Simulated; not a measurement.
# How long does PBE0 take for Pb3O2?

Pb3O2 has 5 atoms, and is taken here as neutral and with spin multiplicity 3, which need not be its ground state. A run at the PBE0-D4/def2-TZVP level (212 basis functions) needed 24 s, on 4 threads of an Arm Neoverse V2. Every run below took under a minute.

Neighbour distances: Pb–Pb 3.36 Å, Pb–O 2.09 to 2.26 Å. Single points, run with an electronic-structure code. Settings: def2-TZVP (212 functions); unrestricted; no search from other starts; core potential. Hardware for each run: 4 threads of an Arm Neoverse V2.

| Method | Energy (hartree) | Wall time | Notes |
| --- | --- | --- | --- |
| PBE-D4 | −729.17748 | 6.0 s | started from an earlier run |
| r²SCAN-D4 | −729.42087 | 16 s | started from an earlier run |
| PBE0-D4 | −729.04890 | 24 s |  |

No ratio to PBE-D4 is drawn for r²SCAN-D4 or PBE0-D4, because of different settings or a start from an earlier run.

The PBE0-D4 run was launched with `dft run in.yaml --threads 4 --pin off --events-out ev --progress --plain --max-ram 4787MiB`.

Each time is the wall time of a single run on a host shared with other jobs, which makes it rough. The times of the program are those of a development build of December 2026. Results belong to these settings; their convergence is not shown here.
